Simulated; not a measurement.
# What PBEsol and HSE06 cost for Al33As32

The system is a supercell of composition Al33As32 with a charge of +3 per cell. A run at the HSE06 level (65 atoms, 1×1×1 shifted k mesh) needed 22 s, on one NVIDIA GB200 GPU and 8 threads of an Arm Neoverse V2. Every run below took under a minute.

Cell: 65 atoms, edges of 11.348 Å, angles of 90°, 22.48 Å³ per atom. Single point with forces, populations and analysis of states, run with an electronic-structure code. Settings: plane waves to 420 eV with PAW; a 1×1×1 shifted k mesh; no spin polarisation; symmetry off. HSE06 took 22 s on one NVIDIA GB200 GPU and 8 threads of an Arm Neoverse V2. Result: gap 1.34 eV, largest force 0.116 eV/Å.

Starting cell: 65 atoms, edges of 11.348 Å, angles of 90°, 22.48 Å³ per atom. Its atoms' positions may differ from those above. Relaxation of the atoms, run with an electronic-structure code. Further output: populations. Settings: plane waves to 420 eV with PAW; a 1×1×1 shifted k mesh; no spin polarisation; symmetry off. PBEsol took 4.7 s on one NVIDIA GB200 GPU and 8 threads of an Arm Neoverse V2. Result: gap 0.73 eV.

The HSE06 run was launched with `dft run in.yaml --threads 8 --pin off --max-ram 118750MiB --runs-dir r --events-out ev --progress --plain --backend cuda --devices 0, --max-vram 170GiB`.

Times are wall-clock times, each measured once on a shared host, where other jobs can slow it. Other jobs may have used the GPU too. The times of the program are those of a development build of December 2026. Gaps lie between the cell's highest filled and lowest empty level on the k mesh. Results belong to these settings; their convergence is not shown here.
